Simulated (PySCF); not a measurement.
C7H9O2: results and run times by method

C7H9O2 (SMILES CC(C)(C)C#CC(=O)[O-]) has 18 atoms, and is taken here with a charge of −1 and with spin multiplicity 1. A TDDFT calculation at the PBE0/def2-SVPD level (258 basis functions) needed 76 s in PySCF, on 1 thread of an Intel Xeon Platinum 8259CL (Cascade Lake). Every run below took under five minutes.

Neighbour distances: C–O 1.24 Å, C–C 1.20 to 1.53 Å, C–H 1.09 Å. TDDFT calculations with polarisability, computed with PySCF 2.14.0 (with in-house routines). Settings: density fitting. Each one ran with 1 thread of an Intel Xeon Platinum 8259CL (Cascade Lake).

Method  Basis                         Lowest singlet excitation (eV)  HOMO–LUMO gap (eV)  Wall time  Notes
BP86    ANO-RCC-VDZP (171 functions)  4.52                            4.43                32 s       3 singlets and 2 triplets; Tamm–Dancoff; continuum solvent, dichloromethane
PBE0    def2-SVPD (258 functions)     4.38                            5.03                76 s       6 singlets and 2 triplets; also fields on a grid

No cost ratio is given, since the runs differ in settings.

Times are wall-clock times, each measured once on a shared host, where other jobs can slow it. The results hold for the settings shown, and need not be converged.
